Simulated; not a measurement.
# How long does r²SCAN take for CHBrCl2?

CHBrCl2 (SMILES Br.Cl[C]Cl) has 5 atoms, and is taken here as neutral and with spin multiplicity 1. A run at the r²SCAN-D4/def2-SVP level (87 basis functions) needed 1.6 s, on 2 threads of an Arm Neoverse V1. Every run below took under ten seconds.

Neighbour distances: C–Cl 1.66 to 1.68 Å, Br–H 1.40 Å. No bond of normal length joins CCl2 and HBr, which come within 2.81 Å. Single points, run with an electronic-structure code. Each run used 2 threads of an Arm Neoverse V1.
- r²SCAN-D4 (def2-SVP, 87 functions; no search from other starts): 1.6 s; energy −3532.42346 hartree
- HF (STO-3G, 42 functions): 0.18 s; energy −3491.63628 hartree

No cost ratio is given, since the runs differ in settings.

The r²SCAN-D4/def2-SVP run was launched with `dft run input.yaml --threads 2 --pin off --max-ram 4350MiB --events-out events.jsonl --progress --plain --runs-dir runs`.

Each time is the wall time of a single run on a host shared with other jobs, which makes it rough. The program was a development build of December 2026, and later builds may differ in speed. Unless noted, its times include a search for a lower state from other starts. Results belong to these settings; their convergence is not shown here.
